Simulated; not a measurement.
# How long does r²SCAN take for GeSi3O8?

The system is a periodic cell of composition GeSi3O8. A run at the r²SCAN level (72 atoms, 1×1×1 shifted k mesh) needed 4.1 s, on one NVIDIA GB300 GPU and 8 threads of an Arm Neoverse V2.

Cell: 72 atoms, space group P1, edges of 8.504, 8.510 and 8.191 Å, angles of 90°, 8.23 Å³ per atom. Single point with forces, populations and analysis of states, computed with an electronic-structure code. Settings: plane waves to 500 eV with PAW; a 1×1×1 shifted k mesh; no spin polarisation; symmetry off. r²SCAN took 4.1 s on one NVIDIA GB300 GPU and 8 threads of an Arm Neoverse V2. Result: gap 5.68 eV, largest force 0.122 eV/Å.

Starting cell: 72 atoms, space group P1, edges of 8.505, 8.505 and 8.190 Å, angles of 90°, 8.23 Å³ per atom. Relaxation of the atoms and part of the cell, computed with an electronic-structure code. Further output: populations. Settings: plane waves to 420 eV with PAW; a 1×1×1 shifted k mesh; no spin polarisation; symmetry off. PBEsol took 8.2 s on one NVIDIA GB300 GPU and 8 threads of an Arm Neoverse V2. Result: relaxed volume 8.23 Å³/atom, gap 4.82 eV.

The r²SCAN run was launched with `dft run in.yaml --threads 8 --pin off --max-ram 118750MiB --runs-dir r --events-out ev --progress --plain --backend cuda --devices 0,`.

Each time is the wall time of a single run on a shared host, where other jobs can slow it. Other jobs may have used the GPU too. The times of the program are those of a development build of December 2026. Gaps are read on the k mesh, which can miss the band edges. The 1×1×1 mesh is coarse, and a denser one would cost more. Results belong to these settings; their convergence is not shown here.
